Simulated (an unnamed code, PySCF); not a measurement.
# How long does CCSD(T) take for C4H3ClO?

C4H3ClO (SMILES Clc1ccoc1) has 9 atoms, and is taken here as neutral and with spin multiplicity 1. A run at the CCSD(T)/def2-SVP level (103 basis functions) finished in 12 s in the unnamed code, on 2 threads of an Intel Xeon at 2.7 GHz.

Neighbour distances: C–Cl 1.72 Å, C–O 1.36 Å, C–C 1.37 to 1.44 Å, C–H 1.09 Å. Single points, run with the unnamed code. Each one ran with 2 threads of an Intel Xeon at 2.7 GHz.

| Method | Basis | Energy (hartree) | Correlation energy (hartree) | Wall time | Notes |
| --- | --- | --- | --- | --- | --- |
| MP2 | def2-TZVPP (239 functions) | −688.68601 | −1.05142 | 8.4 s | 10 frozen orbitals |
| CCSD(T) | def2-SVP (103 functions) | −688.11898 | −0.90406 | 12 s | 10 frozen orbitals |

No ratio is drawn from the two times, since the runs differ in settings.

Another geometry was used too. Neighbour distances: C–Cl 1.71 Å, C–O 1.34 Å, C–C 1.36 to 1.42 Å, C–H 1.07 Å. NMR calculation, run with PySCF 2.14.0 (with in-house routines). Settings: pcSseg-1 (124 functions); density fitting; PBE0. Result: mean C shielding 51.7 ppm, mean H shielding 24.51 ppm, HOMO–LUMO gap 6.84 eV.

Neighbour distances: C–Cl 1.71 Å, C–O 1.34 Å, C–C 1.36 to 1.42 Å, C–H 1.07 Å. Single point, computed with the unnamed code. Settings: def2-SVP (103 functions); no search from other starts. r²SCAN-D4 took 1.8 s on 2 threads of an Intel Xeon at 2.7 GHz. Result: energy −689.14994 hartree.

The CCSD(T)/def2-SVP run was launched with `dft run input.yaml --threads 2 --pin off --max-ram 4350MiB --events-out events.jsonl --progress --plain --runs-dir runs`.

Each time is the wall time of a single run on a host shared with other jobs, which makes it rough. The times of the unnamed code are those of a development build of December 2026. Unless noted, its times include a search for a lower state from other starts. Results belong to these settings; their convergence is not shown here.
